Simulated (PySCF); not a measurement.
# SiPH6S: results and run times by method

SiPH6S (SMILES [PH3+][SiH2]S) has 9 atoms, and is taken here with a charge of +1 and with spin multiplicity 1. A run at the B3LYP/6-311+G** level (126 basis functions) took 57 s in PySCF, on 1 thread of an Intel Xeon at 2.7 GHz.

Neighbour distances include: Si–S 2.12 Å, Si–P 2.35 Å, S–H 1.33 Å, P–H 1.38 Å. Single points with forces, computed with PySCF 2.14.0. Each run used 1 thread of an Intel Xeon at 2.7 GHz.
- PBE (6-311+G**, 126 functions): 58 s; energy −1031.91787 hartree, HOMO–LUMO gap 4.23 eV
- TPSS (6-31+G*, 78 functions): 52 s; energy −1032.40409 hartree, HOMO–LUMO gap 4.56 eV
- HF (def2-SVP, 84 functions): 6.9 s; energy −1030.14351 hartree, HOMO–LUMO gap 12.86 eV
- B3LYP (6-311+G**, 126 functions): 57 s; energy −1032.47356 hartree, HOMO–LUMO gap 5.88 eV
- PBE0 (pcseg-1, 84 functions): 36 s; energy −1031.94399 hartree, HOMO–LUMO gap 6.36 eV

No ratio to PBE/6-311+G** is drawn for TPSS/6-31+G*, B3LYP/6-311+G** or PBE0/pcseg-1, because of different settings or possibly different loads on the hosts.

The B3LYP/6-311+G** run was launched with `OMP_NUM_THREADS=1 python run.py`.

Each time is the wall time of a single run on a host shared with other jobs, which makes it rough. The results hold for the settings shown, and need not be converged.
